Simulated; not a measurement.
# What HF and r²SCAN cost for C3H8BZn

C3H8BZn (SMILES BC[CH+][CH2][ZnH]) has 13 atoms, and is taken here with a charge of +1 and with spin multiplicity 1. A run at the r²SCAN-D4/def2-SVP level (127 basis functions) needed 2.7 s, on 2 threads of an Arm Neoverse V1. Every run below took under ten seconds.

Neighbour distances include: Zn–C 2.19 Å, C–C 1.36 to 1.47 Å, B–C 1.57 Å, Zn–H 1.47 Å. Single points, computed with an electronic-structure code. Each run used 2 threads of an Arm Neoverse V1.

| Method | Basis | Energy (hartree) | Wall time | Notes |
| --- | --- | --- | --- | --- |
| r²SCAN-D4 | def2-SVP (127 functions) | −1922.58967 | 2.7 s | no search from other starts |
| HF | STO-3G (46 functions) | −1898.22560 | 0.56 s |  |

No cost ratio is given, since the runs differ in settings.

The r²SCAN-D4/def2-SVP run was launched with `dft run input.yaml --threads 2 --pin off --max-ram 4350MiB --events-out events.jsonl --progress --plain --runs-dir runs`.

Each time is the wall time of a single run on a host shared with other jobs, which makes it rough. The program was a development build of December 2026, and later builds may differ in speed. Unless noted, its times include a search for a lower state from other starts. The results hold for the settings shown, and need not be converged.
